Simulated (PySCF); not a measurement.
# Timings for C2H5I: BLYP, B3LYP and more

C2H5I (SMILES [CH2]C.[I-]) has 8 atoms, and is taken here with a charge of −1 and with spin multiplicity 2. A run at the B3LYP-D3(BJ)/ma-def2-TZVP level (154 basis functions) took 7.6 s in PySCF, on 1 thread of an Arm Neoverse V1. Every run below took under a minute.

Neighbour distances: C–C 1.48 Å, C–H 1.09 to 1.12 Å. No bond of normal length joins C2H5 and I, which come within 2.95 Å. Single points, run with PySCF 2.14.0 (with in-house routines). Settings: ma-def2-TZVP (154 functions); unrestricted; density fitting; core potential. Hardware for each run: 1 thread of an Arm Neoverse V1.
- BLYP-D3(BJ): 15 s; energy −376.89288 hartree
- r²SCAN-D3(BJ): 24 s; energy −377.05513 hartree
- HF: 2.2 s; energy −375.37131 hartree
- B3LYP-D3(BJ): 7.6 s; energy −377.10293 hartree
- B97-2: 7.0 s; energy −377.26555 hartree
- PBE0-D3(BJ): 6.3 s; energy −376.90290 hartree

At the same numerical settings on the same kind of machine, PBE0-D3(BJ) took about 0.43 times as long as BLYP-D3(BJ). A ratio under one can come from fewer iterations or a quieter host. No ratio to BLYP-D3(BJ) is drawn for r²SCAN-D3(BJ), since the runs differ in settings.

Each time is the wall time of a single run on a host shared with other jobs, which makes it rough. Results belong to these settings; their convergence is not shown here.
